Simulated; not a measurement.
# How long does CCSDT(Q) take for CH3Hf?

CH3Hf has 5 atoms, and is taken here with a charge of +1 and with spin multiplicity 5, which need not be its ground state. A run at the CCSDT(Q)/def2-TZVPP level (129 basis functions) finished in 3.1 min, on one NVIDIA H100 GPU and 2 threads of an AMD EPYC 7R13 (Zen 3).

Neighbour distances: Hf–C 2.57 Å, C–H 1.09 Å. Single points, run with an electronic-structure code. Settings: def2-TZVPP (129 functions); unrestricted; core potential.

| Method | Energy (hartree) | Correlation energy (hartree) | Wall time | Hardware | Notes |
| --- | --- | --- | --- | --- | --- |
| BLYP | −87.43270 | – | 17 s | 1 × NVIDIA H100 + 2 threads, AMD EPYC 7R13 (Zen 3) |  |
| PBE | −87.43342 | – | 20 s | 1 × NVIDIA H100 + 2 threads, AMD EPYC 7R13 (Zen 3) |  |
| r²SCAN | −87.48549 | – | 24 s | 1 × NVIDIA H100 + 2 threads, AMD EPYC 7R13 (Zen 3) |  |
| HF | −86.75236 | – | 20 s | 1 thread, AMD EPYC 7R13 (Zen 3) |  |
| B3LYP | −87.49903 | – | 8.5 s | 1 × NVIDIA H100 + 2 threads, AMD EPYC 7R13 (Zen 3) |  |
| PBE0 | −87.41788 | – | 9.5 s | 1 × NVIDIA H100 + 2 threads, AMD EPYC 7R13 (Zen 3) |  |
| ωB97M-V | −87.36408 | – | 17 s | 1 × NVIDIA H100 + 2 threads, AMD EPYC 7R13 (Zen 3) |  |
| B2PLYP | −87.26781 | – | 15 s | 1 × NVIDIA H100 + 2 threads, AMD EPYC 7R13 (Zen 3) | 5 frozen orbitals |
| RPA@PBE | −87.12003 | −0.38863 | 18 s | 1 × NVIDIA H100 + 2 threads, AMD EPYC 7R13 (Zen 3) | 5 frozen orbitals |
| CCSD(T) | −86.96062 | −0.20826 | 36 s | 1 × NVIDIA H100 + 2 threads, AMD EPYC 7R13 (Zen 3) | 5 frozen orbitals |
| CCSDT(Q) | −86.96147 | −0.20911 | 3.1 min | 1 × NVIDIA H100 + 2 threads, AMD EPYC 7R13 (Zen 3) | 5 frozen orbitals |

No ratio to PBE is drawn for the higher levels, because of searches for a lower state. CCSDT(Q) lies 0.85 millihartree below CCSD(T). A busy host probably lengthened several of these runs.

The CCSDT(Q) run was launched with `dft run in.yaml --threads 2 --pin off --events-out ev --progress --plain --max-ram 24576MiB --backend cuda --devices 0, --max-vram 18GiB`.

Times are wall-clock times, each measured once on a shared host, where other jobs can slow it. Other jobs may have used the GPU too. The program was a development build of December 2026, and later builds may differ in speed. Unless noted, its times include a search for a lower state from other starts. Results belong to these settings; their convergence is not shown here.
